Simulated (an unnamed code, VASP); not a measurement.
# The cost of calculations on Ga16As8P8

The system is an interface cell of composition Ga16As8P8. A run at the HSE06 level (32 atoms, 4×3×1 k mesh) needed 98 s in the unnamed code, on one NVIDIA H100 GPU and 4 threads of an AMD EPYC 7R13 (Zen 3).

Cell: 32 atoms, edges of 4.002, 5.660 and 31.096 Å, angles of 90°. Single points with forces, populations and analysis of states, computed with the unnamed code. Settings: a 4×3×1 k mesh; no spin polarisation. Hardware for each run: one NVIDIA H100 GPU and 4 threads of an AMD EPYC 7R13 (Zen 3).

| Method | Basis | Gap (eV) | Largest force (eV/Å) | Wall time | Notes |
| --- | --- | --- | --- | --- | --- |
| r²SCAN | PAW, 500 eV | 1.21 | 0.035 | 14 s |  |
| HSE06 | PAW, 420 eV | 1.61 | 0.027 | 98 s | also fields on a grid |

No ratio is drawn from the two times, since the runs differ in settings.

Another structure of this composition: 32 atoms, edges of 4.063, 5.746 and 31.541 Å, angles of 90°. Single point with forces and stress, computed with VASP 6.6.1. Settings: plane waves to 400 eV with PAW (As, Ga_d, P); a 6×6×1 k mesh; no spin polarisation; PBE. Result: gap 0.40 eV, largest force 0.013 eV/Å.

The HSE06 run was launched with `dft run in.yaml --threads 4 --pin off --max-ram 42750MiB --runs-dir r --events-out ev --progress --plain --backend cuda --devices 0, --max-vram 37GiB`.

Each time is the wall time of a single run on a shared host, where other jobs can slow it. Other jobs may have used the GPU too. The unnamed code was a development build of December 2026, and later builds may differ in speed. Gaps lie between the cell's highest filled and lowest empty level on the k mesh. The results hold for the settings shown, and need not be converged.
